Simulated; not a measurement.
Ca2NF at 9 levels of theory: results, times and hardware

The system is a crystal of composition Ca2NF. A run at the G₀W₀@PBE level (4 atoms, 4×4×4 k mesh) finished in 1.9 min, on 2 threads of an Arm Neoverse V1.

Cell: 4 atoms, space group R-3m, edges of 6.054 Å, angles of 33.8°, 15.29 Å³ per atom. Single points, run with an electronic-structure code. Settings: no spin polarisation.

Method      Basis                                k mesh  Gap (eV)  Pressure (GPa)  Largest force (eV/Å)  Correlation energy (eV/atom)  Wall time  Hardware                                            Notes
PBE         PAW, 420 eV                          8×8×8   2.10      2.0             0.042                 –                             3.0 s      2 threads, Arm Neoverse V1                          also forces, stress and bands on a path
r²SCAN      PAW, 500 eV                          8×8×8   2.48      0.0             0.003                 –                             7.7 s      2 threads, Arm Neoverse V1                          also forces, stress and bands on a path
HSE06       PAW, 420 eV                          4×4×4   3.10      0.5             0.180                 –                             18 s       4 threads, Arm Neoverse N1                          also forces, stress and fields on a grid
PBE0        PAW, 420 eV                          6×6×6   3.80      0.5             0.168                 –                             2.3 min    2 threads, Arm Neoverse V1                          also forces, stress and bands on a path
RPA@PBE     norm-conserving potentials, 1320 eV  4×4×4   –         –               –                     −13.959                       21 min     1 × NVIDIA H100 + 2 threads, AMD EPYC 7R13 (Zen 3)  response to 271 eV, extrapolated; also fields on a grid
G₀W₀@HSE06  PAW, 420 eV                          4×4×4   3.64      –               –                     –                             3.9 min    2 threads, Arm Neoverse V1                          230 empty bands; screening to 140 eV; contour deformation
G₀W₀@LDA    PAW, 420 eV                          4×4×4   3.08      –               –                     –                             1.9 min    2 threads, Arm Neoverse V1                          230 empty bands; screening to 140 eV; contour deformation
G₀W₀@PBE    PAW, 420 eV                          4×4×4   3.07      –               –                     –                             1.9 min    2 threads, Arm Neoverse V1                          230 empty bands; screening to 140 eV; contour deformation

No ratio to PBE is drawn for the higher levels, since the runs differ in hardware or settings. The 3.64 eV of G₀W₀@HSE06 is a quasiparticle gap; its starting point has 3.10 eV.

Starting cell: 4 atoms, space group R-3m, edges of 6.163 Å, angles of 33.4°, 15.77 Å³ per atom. Relaxations of cell and atoms, computed with an electronic-structure code. Settings: an 8×8×8 k mesh; no spin polarisation. Each run used 2 threads of an Arm Neoverse V1.

Method  Basis        Relaxed volume (Å³/atom)  Gap (eV)  Wall time  Notes
PBEsol  PAW, 420 eV  15.05                     2.08      16 s
r²SCAN  PAW, 500 eV  15.29                     2.48      37 s       also fields on a grid

No cost ratio is given, since the runs differ in settings.

The G₀W₀@PBE run was launched with:
    dft run input.yaml --threads 2 --pin off --max-ram 3686MiB --backend cpu --events-out ev --progress --plain --runs-dir out

Times are wall-clock times, each measured once on a shared host, where other jobs can slow it. Other jobs may have used the GPU too. The times of the program are those of a development build of December 2026. Gaps are read on the k mesh, which can miss the band edges. The results hold for the settings shown, and need not be converged.
